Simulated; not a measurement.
# How long does CCSD(T) take for C5H8SeSi?

C5H8SeSi (SMILES Cc1ccc([SiH3])[se]1) has 15 atoms, and is taken here as neutral and with spin multiplicity 1. A run at the CCSD(T)/def2-SVP level (160 basis functions) needed 2.3 min, on 2 threads of an Intel Xeon at 2.5 GHz (Skylake/Cascade Lake).

Neighbour distances include: C–Se 1.89 Å, Si–C 1.86 Å, C–C 1.37 to 1.50 Å, Si–H 1.49 Å. Single points, computed with an electronic-structure code. Hardware for each run: 2 threads of an Intel Xeon at 2.5 GHz (Skylake/Cascade Lake).

| Method | Basis | Energy (hartree) | Correlation energy (hartree) | Wall time | Notes |
| --- | --- | --- | --- | --- | --- |
| MP2 | def2-TZVPP (357 functions) | −2884.04730 | −1.21482 | 65 s | 19 frozen orbitals |
| CCSD(T) | def2-SVP (160 functions) | −2883.32308 | −1.10250 | 2.3 min | 19 frozen orbitals |

No ratio is drawn from the two times, since the runs differ in settings.

Another geometry was used too. Neighbour distances include: C–Se 1.88 Å, Si–C 1.88 Å, C–C 1.36 to 1.49 Å, Si–H 1.46 to 1.47 Å. Single point, computed with an electronic-structure code. Settings: def2-SVP (160 functions); no search from other starts. r²SCAN-D4 took 7.5 s on 2 threads of an Intel Xeon at 2.5 GHz (Skylake/Cascade Lake). Result: energy −2885.70436 hartree, HOMO–LUMO gap 4.32 eV.

The CCSD(T)/def2-SVP run was launched with `dft run input.yaml --threads 2 --pin off --max-ram 5220MiB --events-out events.jsonl --progress --plain --runs-dir runs`.

Each time is the wall time of a single run on a host shared with other jobs, which makes it rough. The program was a development build of December 2026, and later builds may differ in speed. Unless noted, its times include a search for a lower state from other starts. The results hold for the settings shown, and need not be converged.
